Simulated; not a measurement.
# Timings for La4YO: PBE and r²SCAN

The system is a crystal of composition La4YO. A run at the r²SCAN level (6 atoms, 12×12×12 k mesh) finished in 54 s, on 1 thread of an AMD EPYC 9R45 (Zen 5). Every run below took under five minutes.

Cell: 6 atoms, space group I4/mmm, edges of 14.369 Å, angles of 166.2°, 166.2° and 19.6°, 28.30 Å³ per atom. Single points with forces and stress, computed with an electronic-structure code. Settings: a 12×12×12 k mesh; no spin polarisation. Each run used 1 thread of an AMD EPYC 9R45 (Zen 5).
- PBE (plane waves to 420 eV with PAW; also bands on a path, DOS, Bader charges, populations and fields on a grid): 1.7 min; no gap, pressure 0.0 GPa, largest force 0.001 eV/Å
- r²SCAN (plane waves to 500 eV with PAW): 54 s; no gap, pressure −0.4 GPa, largest force 0.106 eV/Å

No ratio is drawn from the two times, since the runs differ in settings.

The r²SCAN run was launched with `dft run input.yaml --threads 1 --pin off --max-ram 2560MiB --backend cpu --events-out ev --progress --plain --runs-dir out`.

Each time is the wall time of a single run on a host shared with other jobs, which makes it rough. The program was a development build of December 2026, and later builds may differ in speed. The results hold for the settings shown, and need not be converged.
